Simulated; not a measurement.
# C2H2O3 at 2 levels of theory: results, times and hardware

C2H2O3 has 7 atoms, and is taken here as neutral and with spin multiplicity 1. A run at the PBE0-D4/def2-TZVP level (167 basis functions) took 8.9 s, on 1 thread of an Arm Neoverse N1.

Neighbour distances: C–O 1.17 to 1.42 Å, C–H 1.02 Å. No bond of normal length joins C2HO3 and H, which come within 1.37 Å. Single point with forces, run with an electronic-structure code. Settings: def2-TZVP (167 functions). PBE0-D4 took 8.9 s on 1 thread of an Arm Neoverse N1. Result: energy −302.84536 hartree, dipole 3.69 D.

Another geometry was used too. Neighbour distances: C–O 1.18 to 1.42 Å, C–H 1.03 Å. No bond of normal length joins C2HO3 and H, which come within 1.39 Å. Single point with forces, computed with an electronic-structure code. Settings: def2-TZVP (167 functions). LDA took 1.3 s on 1 thread of an AMD EPYC 9R45 (Zen 5). Result: energy −300.88338 hartree, dipole 3.62 D.

The PBE0-D4 run was launched with `dft run input.yaml --threads 1 --pin off --max-ram 2560MiB --backend cpu --events-out ev --progress --plain --runs-dir out`.

Each time is the wall time of a single run on a shared host, where other jobs can slow it. The program was a development build of December 2026, and later builds may differ in speed. Unless noted, its times include a search for a lower state from other starts. Results belong to these settings; their convergence is not shown here.
